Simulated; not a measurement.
Timings for CH9FSi3: PBE, CCSD(T) and more

CH9FSi3 (SMILES F[SiH]([SiH3])C[SiH3]) has 14 atoms, and is taken here as neutral and with spin multiplicity 1. A run at the CCSD(T)/def2-TZVPP level (314 basis functions) took 6.5 s, on one NVIDIA H100 GPU and 2 threads of an AMD EPYC 7R13 (Zen 3).

Neighbour distances include: Si–Si 2.35 Å, Si–F 1.61 Å, Si–C 1.86 to 1.88 Å, Si–H 1.49 Å. Single points, run with an electronic-structure code. Each run used one NVIDIA H100 GPU and 2 threads of an AMD EPYC 7R13 (Zen 3).

Method     Basis                       Energy (hartree)  Correlation energy (hartree)  HOMO–LUMO gap (eV)  Dipole (D)  Wall time  Notes
PBE-D4     def2-TZVPP (314 functions)  −1011.38560       –                             5.65                1.09        2.1 s      also forces
r²SCAN-D4  def2-TZVPP (314 functions)  −1011.84892       –                             6.20                1.10        2.6 s      also forces
PBE0-D4    def2-TZVPP (314 functions)  −1011.48672       –                             7.69                –           2.1 s
ωB97M-V    def2-TZVPP (314 functions)  −1011.86325       –                             11.53               1.12        6.5 s      also forces
ωB97X-V    def2-TZVPP (314 functions)  −1011.81608       –                             12.05               –           4.3 s
B2PLYP     def2-TZVPP (314 functions)  −1011.53333       –                             –                   –           3.1 s      17 frozen orbitals
MP2        def2-QZVPP (594 functions)  −1010.41135       −0.86812                      –                   –           3.8 s      17 frozen orbitals
CCSD(T)    def2-TZVPP (314 functions)  −1010.41298       −0.90377                      –                   –           6.5 s      17 frozen orbitals

No ratio to PBE-D4/def2-TZVPP is drawn for the higher levels, because of different settings or a GPU on a shared host.

The CCSD(T)/def2-TZVPP run was launched with:
    dft run in.yaml --threads 2 --pin off --events-out ev --progress --plain --max-ram 22528MiB --backend cuda --devices 0, --max-vram 18GiB

Times are wall-clock times, each measured once on a host shared with other jobs, which makes it rough. Other jobs may have used the GPU too. The program was a development build of December 2026, and later builds may differ in speed. Unless noted, its times include a search for a lower state from other starts. The results hold for the settings shown, and need not be converged.
